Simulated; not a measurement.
# What PBE and r²SCAN cost for EuPt4In

The system is a crystal of composition EuPt4In. A relaxation of cell and atoms at the r²SCAN level (6 atoms, 8×8×8 k mesh) finished in 1.8 min, on 8 threads of an Arm Neoverse V2. Every run below took under five minutes.

Starting cell: 6 atoms, space group F-43m, edges of 5.428 Å, angles of 60°, 18.85 Å³ per atom. Relaxations of cell and atoms, computed with an electronic-structure code. Further output: populations. Settings: an 8×8×8 k mesh; spin-polarised.

| Method | Basis | Relaxed volume (Å³/atom) | Gap (eV) | Net moment (μB) | Wall time | Hardware | Notes |
| --- | --- | --- | --- | --- | --- | --- | --- |
| PBE | PAW, 420 eV | 19.00 | none | 6.65 | 44 s | 8 threads, Arm Neoverse V1 |  |
| PBEsol | PAW, 420 eV | 18.14 | none | 6.62 | 54 s | 8 threads, Arm Neoverse V1 |  |
| r²SCAN | PAW, 500 eV | 18.58 | none | 6.68 | 1.8 min | 8 threads, Arm Neoverse V2 | also fields on a grid |

No ratio to PBE is drawn for r²SCAN, since the runs differ in hardware and settings.

The r²SCAN run was launched with `dft run input.yaml --threads 8 --pin off --max-ram 14336MiB --backend cpu --events-out ev --progress --plain --runs-dir out`.

Each time is the wall time of a single run on a host shared with other jobs, which makes it rough. The times of the program are those of a development build of December 2026. Some runs may not have reached the lowest state. Results belong to these settings; their convergence is not shown here.
